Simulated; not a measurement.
# Timings for C5H6BFO: HF and r²SCAN

C5H6BFO (SMILES COC1=CBC=C1F) has 14 atoms, and is taken here as neutral and with spin multiplicity 1. A run at the r²SCAN-D4/def2-SVP level (142 basis functions) finished in 4.2 s, on 2 threads of an AMD EPYC 7R43 (Zen 3). Every run below took under ten seconds.

Neighbour distances include: C–F 1.34 Å, C–O 1.33 to 1.41 Å, C–C 1.33 to 1.50 Å, B–C 1.54 to 1.58 Å. Single points, run with an electronic-structure code. Each run used 2 threads of an AMD EPYC 7R43 (Zen 3).

| Method | Basis | Energy (hartree) | HOMO–LUMO gap (eV) | Wall time | Notes |
| --- | --- | --- | --- | --- | --- |
| r²SCAN-D4 | def2-SVP (142 functions) | −393.48543 | 2.17 | 4.2 s | no search from other starts |
| HF | STO-3G (46 functions) | −386.71167 | – | 0.69 s |  |

No ratio is drawn from the two times, since the runs differ in settings.

The r²SCAN-D4/def2-SVP run was launched with `dft run input.yaml --threads 2 --pin off --max-ram 5220MiB --events-out events.jsonl --progress --plain --runs-dir runs`.

Each time is the wall time of a single run on a host shared with other jobs, which makes it rough. The program was a development build of December 2026, and later builds may differ in speed. Unless noted, its times include a search for a lower state from other starts. The results hold for the settings shown, and need not be converged.
